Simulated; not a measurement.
# CH5GaSSi at 3 levels of theory: results, times and hardware

CH5GaSSi has 9 atoms, and is taken here with a charge of +1 and with spin multiplicity 2. A run at the LC-ωPBE/aug-cc-pVTZ level (320 basis functions) needed 39 s, on 4 threads of an Arm Neoverse V1. Every run below took under a minute.

Neighbour distances include: Ga–S 2.26 Å, Ga–Si 2.30 Å, Si–S 2.16 Å, Si–C 1.87 Å. Single points, computed with an electronic-structure code. Settings: unrestricted. Hardware for each run: 4 threads of an Arm Neoverse V1.
- LDA (def2-SVP, 107 functions): 3.5 s; energy −2646.93580 hartree
- RPBE (6-31G, 72 functions; also forces): 4.6 s; energy −2652.79227 hartree
- LC-ωPBE (aug-cc-pVTZ, 320 functions): 39 s; energy −2652.97776 hartree

No ratio to LDA/def2-SVP is drawn for LC-ωPBE/aug-cc-pVTZ, since the runs differ in settings.

The LC-ωPBE/aug-cc-pVTZ run was launched with `dft run in.yaml --threads 4 --pin off --events-out ev --progress --plain --max-ram 10444MiB`.

Each time is the wall time of a single run on a host shared with other jobs, which makes it rough. The program was a development build of December 2026, and later builds may differ in speed. Unless noted, its times include a search for a lower state from other starts. The results hold for the settings shown, and need not be converged.
